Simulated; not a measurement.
# FeN at 9 levels of theory: results, times and hardware

FeN has 2 atoms, and is taken here with a charge of +1 and with spin multiplicity 1. A run at the RPA@PBE/def2-SVP level (45 basis functions) finished in 29 s, on 1 thread of an Arm Neoverse V1. Every run below took under five minutes.

Neighbour distances: Fe–N 1.73 Å. Single points, computed with an electronic-structure code. Hardware for each run: 1 thread of an Arm Neoverse V1.

| Method | Basis | Energy (hartree) | Correlation energy (hartree) | Wall time | Notes |
| --- | --- | --- | --- | --- | --- |
| PBE | def2-SVP (45 functions) | −1317.51543 | – | 21 s | unrestricted |
| r²SCAN | def2-SVP (45 functions) | −1317.76339 | – | 54 s | unrestricted; also forces |
| HF | def2-SVP (45 functions) | −1316.27817 | – | 6.0 s | unrestricted |
| B3LYP | def2-SVP (45 functions) | −1317.83299 | – | 23 s | unrestricted |
| CAM-B3LYP | def2-SVP (45 functions) | −1317.84191 | – | 27 s | unrestricted |
| r²SCAN0 | def2-SVP (45 functions) | −1317.71202 | – | 61 s | unrestricted |
| B2PLYP | def2-SVP (45 functions) | −1317.44762 | – | 19 s | 10 frozen orbitals; unrestricted |
| MP2 | 6-31G (38 functions) | −1316.37097 | −0.28684 | 3.2 s | 6 frozen orbitals |
| RPA@PBE | def2-SVP (45 functions) | −1316.67928 | −0.59109 | 29 s | 10 frozen orbitals; unrestricted |

No ratio to PBE/def2-SVP is drawn for the higher levels, because of different settings or searches for a lower state. ⟨S²⟩ of the unrestricted determinant reaches 3.57, against 0.00 for a pure spin state.

The RPA@PBE/def2-SVP run was launched with `dft run in.yaml --threads 1 --pin off --events-out ev --progress --plain --max-ram 2393MiB`.

Each time is the wall time of a single run on a shared host, where other jobs can slow it. The program was a development build of December 2026, and later builds may differ in speed. Unless noted, its times include a search for a lower state from other starts. The results hold for the settings shown, and need not be converged.
